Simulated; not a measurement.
# InP: results and run times by method

The system is a periodic cell of composition InP. A run at the HSE06 level (64 atoms, 1×1×1 k mesh) needed 9.2 min, on 7 threads of an Arm Neoverse V2.

Cell: 64 atoms, space group F-43m, edges of 11.756 Å, angles of 90°, 25.39 Å³ per atom. Single points with forces, populations and analysis of states, run with an electronic-structure code. Settings: no spin polarisation.
- LDA (plane waves to 420 eV with PAW; 1×1×1 shifted mesh; symmetry off): 18 s on one NVIDIA H100 GPU and 2 threads of an AMD EPYC 7R13 (Zen 3); gap 1.55 eV, largest force 0.028 eV/Å
- PBE (plane waves to 420 eV with PAW; 1×1×1 shifted mesh; symmetry off): 20 s on one NVIDIA H100 GPU and 2 threads of an AMD EPYC 7R13 (Zen 3); gap 1.75 eV, largest force 0.030 eV/Å
- r²SCAN (plane waves to 500 eV with PAW; 1×1×1 mesh): 38 s on 7 threads of an Arm Neoverse V2; gap 1.10 eV, largest force 0.000 eV/Å
- HSE06 (plane waves to 420 eV with PAW; 1×1×1 mesh): 9.2 min on 7 threads of an Arm Neoverse V2; gap 1.49 eV, largest force 0.000 eV/Å
- PBE0 (plane waves to 420 eV with PAW; 1×1×1 shifted mesh; symmetry off): 1.7 min on one NVIDIA H100 GPU and 2 threads of an AMD EPYC 7R13 (Zen 3); gap 3.24 eV, largest force 0.024 eV/Å

No ratio to PBE is drawn for r²SCAN, HSE06 or PBE0, because of different hardware or settings or a GPU on a shared host. From PBE to PBE0 the gap goes from 1.75 to 3.24 eV.

The PBE0 run was launched with `dft run in.yaml --threads 2 --pin off --max-ram 30400MiB --runs-dir r --events-out ev --progress --plain --backend cuda --devices 0, --max-vram 18GiB`.

Times are wall-clock times, each measured once on a host shared with other jobs, which makes it rough. Other jobs may have used the GPU too. The program was a development build of December 2026, and later builds may differ in speed. Gaps are read on the k mesh, which can miss the band edges. The results hold for the settings shown, and need not be converged.
